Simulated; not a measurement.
# What r²SCAN and CCSD(T) cost for C4H4BClS

C4H4BClS (SMILES Bc1cscc1Cl) has 11 atoms, and is taken here as neutral and with spin multiplicity 1. A run at the CCSD(T)/def2-SVP level (126 basis functions) took 17 s, on 2 threads of an Arm Neoverse V2. Every run below took under a minute.

Neighbour distances include: C–Cl 1.73 Å, C–S 1.72 to 1.74 Å, C–C 1.37 to 1.45 Å, B–C 1.53 Å. Single points, computed with an electronic-structure code. Each run used 2 threads of an Arm Neoverse V2.

| Method | Basis | Energy (hartree) | Correlation energy (hartree) | Wall time | Notes |
| --- | --- | --- | --- | --- | --- |
| MP2 | def2-TZVPP (295 functions) | −1036.66082 | −1.09087 | 10 s | 15 frozen orbitals |
| CCSD(T) | def2-SVP (126 functions) | −1036.02840 | −0.95534 | 17 s | 15 frozen orbitals |

No cost ratio is given, since the runs differ in settings.

Another geometry was used too. Neighbour distances include: C–Cl 1.71 Å, C–S 1.71 to 1.72 Å, C–C 1.36 to 1.44 Å, B–C 1.54 Å. Single point, computed with an electronic-structure code. Settings: def2-SVP (126 functions); no search from other starts. r²SCAN-D4 took 2.4 s on 2 threads of an Arm Neoverse V2. Result: energy −1037.48063 hartree, HOMO–LUMO gap 3.57 eV.

The CCSD(T)/def2-SVP run was launched with `dft run input.yaml --threads 2 --pin off --max-ram 5220MiB --events-out events.jsonl --progress --plain --runs-dir runs`.

Times are wall-clock times, each measured once on a shared host, where other jobs can slow it. The times of the program are those of a development build of December 2026. Unless noted, its times include a search for a lower state from other starts. The results hold for the settings shown, and need not be converged.
